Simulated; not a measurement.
How long does PBE0 take for C2H10ClN3Si?

C2H10ClN3Si has 17 atoms, and is taken here as neutral and with spin multiplicity 1. A geometry optimisation at the PBE0/STO-3G level (53 basis functions) finished in 86 s, on 1 thread of an Intel Xeon Platinum 8375C (Ice Lake).

Neighbour distances at the start include: Si–Cl 2.13 Å, Si–N 1.82 Å, C–N 1.47 Å, N–H 1.06 Å. Geometry optimisation, computed with an electronic-structure code. Settings: STO-3G (53 functions). PBE0 took 86 s on 1 thread of an Intel Xeon Platinum 8375C (Ice Lake). Result: energy −984.28976 hartree, dipole 1.19 D.

Neighbour distances at the start include: Si–Cl 2.13 Å, Si–N 1.82 Å, C–N 1.47 Å, N–H 1.06 Å. Geometry optimisation, run with an electronic-structure code. Settings: 6-31G (91 functions). HF took 44 s on 1 thread of an AMD EPYC 9R45 (Zen 5). Result: energy −993.26997 hartree, dipole 4.20 D.

The PBE0/STO-3G run was launched with:
    dft run input.yaml --threads 1 --pin off --max-ram 2048MiB --backend cpu --events-out ev --progress --plain --runs-dir out

Times are wall-clock times, each measured once on a host shared with other jobs, which makes it rough. The times of the program are those of a development build of December 2026. Unless noted, its times include a search for a lower state from other starts. Results belong to these settings; their convergence is not shown here.
